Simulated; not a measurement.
# CH2CaNaS at 2 levels of theory: results, times and hardware

CH2CaNaS has 6 atoms, and is taken here with a charge of −1 and with spin multiplicity 1. A run at the r²SCAN-D4/def2-SVPD level (108 basis functions) took 3.9 s, on 2 threads of an Arm Neoverse V2. Every run below took under ten seconds.

Neighbour distances include: Ca–S 3.39 Å, Na–Ca 2.88 Å, Na–S 3.35 Å, Ca–C 2.53 Å. Single points, computed with an electronic-structure code. Each run used 2 threads of an Arm Neoverse V2.
- r²SCAN-D4 (def2-SVPD, 108 functions; no search from other starts): 3.9 s; energy −1276.83885 hartree
- HF (STO-3G, 38 functions): 0.20 s; energy −1261.13440 hartree

No cost ratio is given, since the runs differ in settings.

The r²SCAN-D4/def2-SVPD run was launched with `dft run input.yaml --threads 2 --pin off --max-ram 4350MiB --events-out events.jsonl --progress --plain --runs-dir runs`.

Times are wall-clock times, each measured once on a shared host, where other jobs can slow it. The program was a development build of December 2026, and later builds may differ in speed. Unless noted, its times include a search for a lower state from other starts. Results belong to these settings; their convergence is not shown here.
